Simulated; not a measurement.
# Zr31O63Cl at 3 levels of theory: results, times and hardware

The system is a supercell of composition Zr31O63Cl with a charge of −1 per cell. A run at the HSE06 level (95 atoms, 1×1×1 k mesh) finished in 2.6 min, on 8 threads of an Arm Neoverse V2, building on an earlier run. Every run below took under five minutes.

Cell: 95 atoms, edges of 10.241, 10.241 and 10.568 Å, angles of 90°, 11.67 Å³ per atom. Single points with forces, run with an electronic-structure code. Settings: a 1×1×1 k mesh; no spin polarisation. Each one ran with 8 threads of an Arm Neoverse V2.
- PBE (plane waves to 420 eV with PAW (an earlier set); started from an earlier run): 4.5 s; gap 2.52 eV, largest force 0.022 eV/Å
- r²SCAN (plane waves to 500 eV with PAW (an earlier set)): 18 s; gap 2.90 eV, largest force 0.285 eV/Å
- HSE06 (plane waves to 420 eV with PAW (an earlier set); started from an earlier run; also populations and analysis of states): 2.6 min; gap 4.21 eV, largest force 0.883 eV/Å

No ratio to PBE is drawn for r²SCAN or HSE06, since the runs differ in settings. From PBE to HSE06 the gap goes from 2.52 to 4.21 eV.

The HSE06 run was launched with `dft run input.yaml --threads 8 --pin off --max-ram 19783MiB --backend cpu --events-out ev --progress --plain --runs-dir out`.

Times are wall-clock times, each measured once on a host shared with other jobs, which makes it rough. The times of the program are those of a development build of December 2026. Gaps lie between the cell's highest filled and lowest empty level on the k mesh. The results hold for the settings shown, and need not be converged.
